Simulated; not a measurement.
# How long does r²SCAN take for KMgAg2SbS4?

The system is a crystal of composition KMgAg2SbS4. A run at the r²SCAN level (9 atoms, 4×4×4 k mesh) took 61 s, on 2 threads of an AMD EPYC 7B13 (Zen 3). Every run below took under five minutes.

Cell: 9 atoms, space group Cm, edges of 6.407, 6.407 and 6.725 Å, angles of 102.5°, 102.5° and 91.3°, 29.17 Å³ per atom. Single points with forces, stress, Bader charges and fields on a grid, computed with an electronic-structure code. Settings: plane waves to 500 eV with PAW; a 4×4×4 k mesh; no spin polarisation. Each run used 2 threads of an AMD EPYC 7B13 (Zen 3).

| Method | Gap (eV) | Pressure (GPa) | Largest force (eV/Å) | Wall time |
| --- | --- | --- | --- | --- |
| PBE | 1.91 | −0.2 | 0.081 | 57 s |
| r²SCAN | 2.23 | −1.2 | 0.267 | 61 s |

No cost ratio is given, since the runs differ in settings. The gap is 0.32 eV wider with r²SCAN than with PBE.

The r²SCAN run was launched with `dft run input.yaml --threads 2 --pin off --max-ram 4096MiB --backend cpu --events-out ev --progress --plain --runs-dir out`.

Each time is the wall time of a single run on a host shared with other jobs, which makes it rough. The times of the program are those of a development build of December 2026. Gaps are read on the k mesh, which can miss the band edges. The results hold for the settings shown, and need not be converged.
